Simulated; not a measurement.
# Timings for Na3Li3FeN: PBE and r²SCAN

The system is a crystal of composition Na3Li3FeN. A run at the r²SCAN level (8 atoms, 6×6×10 k mesh) needed 6.7 min, on 1 thread of an Intel Xeon Platinum 8259CL (Cascade Lake). Every run below took under ten minutes.

Cell: 8 atoms, space group P-62m, edges of 7.829, 7.829 and 3.520 Å, angles of 90°, 90° and 120°, 23.35 Å³ per atom. Single points with forces, stress and populations, computed with an electronic-structure code. Settings: a 6×6×10 k mesh; spin-polarised. Each run used 1 thread of an Intel Xeon Platinum 8259CL (Cascade Lake).
- PBE (plane waves to 420 eV with PAW; started from an earlier run; also bands on a path, DOS and Bader charges): 7.3 min; no gap, pressure 0.0 GPa, largest force 0.001 eV/Å, net moment 0.63 μB
- r²SCAN (plane waves to 500 eV with PAW): 6.7 min; no gap, pressure 2.1 GPa, largest force 0.053 eV/Å, net moment 2.33 μB

No cost ratio is given, since the runs differ in settings.

The r²SCAN run was launched with `dft run input.yaml --threads 1 --pin off --max-ram 2560MiB --backend cpu --events-out ev --progress --plain --runs-dir out`.

Each time is the wall time of a single run on a shared host, where other jobs can slow it. The program was a development build of December 2026, and later builds may differ in speed. With spin, its times can include a search for a lower state. Some runs may not have reached the lowest state. Results belong to these settings; their convergence is not shown here.
